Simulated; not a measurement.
# B3SiH5 at 6 levels of theory: results, times and hardware

B3SiH5 (SMILES B[SiH]1BB1) has 9 atoms, and is taken here as neutral and with spin multiplicity 1. A run at the CCSD(T)/def2-TZVPP level (205 basis functions) took 50 s, on 2 threads of an Arm Neoverse V2. Every run below took under a minute.

Neighbour distances: B–Si 1.97 to 2.05 Å, B–B 1.49 Å, Si–H 1.49 Å, B–H 1.18 to 1.20 Å. Single points, computed with an electronic-structure code. Settings: def2-TZVPP (205 functions). Each one ran with 2 threads of an Arm Neoverse V2.
- PBE-D4: 2.4 s; energy −366.67520 hartree
- r²SCAN-D4: 4.4 s; energy −366.87145 hartree
- B3LYP-D4: 2.8 s; energy −366.99806 hartree
- PBE0-D4: 3.0 s; energy −366.71939 hartree, HOMO–LUMO gap 4.10 eV
- ωB97M-V: 10 s; energy −366.87353 hartree
- CCSD(T) (8 frozen orbitals): 50 s; energy −366.28451 hartree, correlation energy −0.50354 hartree

With matching settings and hardware, r²SCAN-D4 took about 1.9 times as long as PBE-D4, ωB97M-V about 4.2 times and CCSD(T) about 21 times.

The CCSD(T) run was launched with `dft run in.yaml --threads 2 --pin off --events-out ev --progress --plain --max-ram 4352MiB`.

Each time is the wall time of a single run on a shared host, where other jobs can slow it. The program was a development build of December 2026, and later builds may differ in speed. Unless noted, its times include a search for a lower state from other starts. Results belong to these settings; their convergence is not shown here.
